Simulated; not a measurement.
CH6FNSi: results and run times by method

CH6FNSi (SMILES C[SiH](N)F) has 10 atoms, and is taken here as neutral and with spin multiplicity 3, which need not be its ground state. A run at the PBE0/def2-TZVPD level (211 basis functions) finished in 6.3 s, on 1 thread of an AMD EPYC 9R45 (Zen 5). Every run below took under ten seconds.

Neighbour distances include: Si–F 1.64 Å, Si–N 1.71 Å, Si–C 1.85 Å, Si–H 1.49 Å. Single point, computed with an electronic-structure code. Settings: def2-TZVPD (211 functions); unrestricted. PBE0 took 6.3 s on 1 thread of an AMD EPYC 9R45 (Zen 5). Result: energy −485.44753 hartree.

Another geometry was used too. Neighbour distances include: Si–F 1.63 Å, Si–N 1.71 Å, Si–C 1.89 Å, Si–H 1.45 Å. Single point, computed with an electronic-structure code. Settings: def2-SVP (90 functions); unrestricted; no search from other starts. r²SCAN-D4 took 1.9 s on 1 thread of an AMD EPYC 9R45 (Zen 5). Result: energy −485.28494 hartree.

The PBE0/def2-TZVPD run was launched with:
    dft run input.yaml --threads 1 --pin off --max-ram 2610MiB --events-out events.jsonl --progress --plain --runs-dir runs

Times are wall-clock times, each measured once on a host shared with other jobs, which makes it rough. The program was a development build of December 2026, and later builds may differ in speed. Unless noted, its times include a search for a lower state from other starts. Results belong to these settings; their convergence is not shown here.
